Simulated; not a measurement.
# How long does CCSDT take for CHGe2?

CHGe2 has 4 atoms, and is taken here with a charge of +1 and with spin multiplicity 3, which need not be its ground state. A run at the CCSDT/STO-3G level (42 basis functions) took 72 s, on 1 thread of an Intel Xeon Platinum 8488C (Sapphire Rapids). Every run below took under five minutes.

Neighbour distances: Ge–Ge 2.79 Å, Ge–C 1.86 Å, Ge–H 1.81 Å. Single points, computed with an electronic-structure code. Each run used 1 thread of an Intel Xeon Platinum 8488C (Sapphire Rapids).

| Method | Basis | Energy (hartree) | Correlation energy (hartree) | Wall time | Notes |
| --- | --- | --- | --- | --- | --- |
| BLYP | cc-pVDZ (73 functions) | −4192.32317 | – | 8.0 s | unrestricted |
| PBE | cc-pVDZ (73 functions) | −4191.53317 | – | 8.0 s | unrestricted |
| r²SCAN | cc-pVDZ (73 functions) | −4192.15713 | – | 23 s | unrestricted; also forces |
| HF | cc-pVDZ (73 functions) | −4188.71703 | – | 13 s | unrestricted |
| B3LYP | cc-pVDZ (73 functions) | −4192.29441 | – | 6.0 s | unrestricted |
| r²SCAN0 | cc-pVDZ (73 functions) | −4192.10964 | – | 18 s | unrestricted |
| ωB97M-V | cc-pVDZ (73 functions) | −4191.95607 | – | 26 s | unrestricted; also forces |
| B2PLYP | cc-pVDZ (73 functions) | −4191.32484 | – | 19 s | 29 frozen orbitals; unrestricted |
| MP2 | cc-pVDZ (73 functions) | −4223.17652 | −0.21064 | 17 s | 29 frozen orbitals; unrestricted; scalar-relativistic |
| RPA@PBE | cc-pVDZ (73 functions) | −4189.10274 | −0.44951 | 13 s | 29 frozen orbitals; unrestricted |
| BCCD | cc-pVDZ (73 functions) | −4188.97019 | −0.25980 | 24 s | 29 frozen orbitals; restricted open-shell; also forces |
| CCSDT | STO-3G (42 functions) | −4141.28561 | −0.19235 | 72 s | no frozen orbitals; restricted open-shell; no search from other starts |

No ratio to PBE/cc-pVDZ is drawn for the higher levels, because of different settings or searches for a lower state. ⟨S²⟩ of the unrestricted determinant reaches 2.22, against 2.00 for a pure spin state.

The CCSDT/STO-3G run was launched with `dft run in.yaml --threads 1 --pin off --events-out ev --progress --plain --max-ram 2393MiB`.

Each time is the wall time of a single run on a host shared with other jobs, which makes it rough. The times of the program are those of a development build of December 2026. Unless noted, its times include a search for a lower state from other starts. Results belong to these settings; their convergence is not shown here.
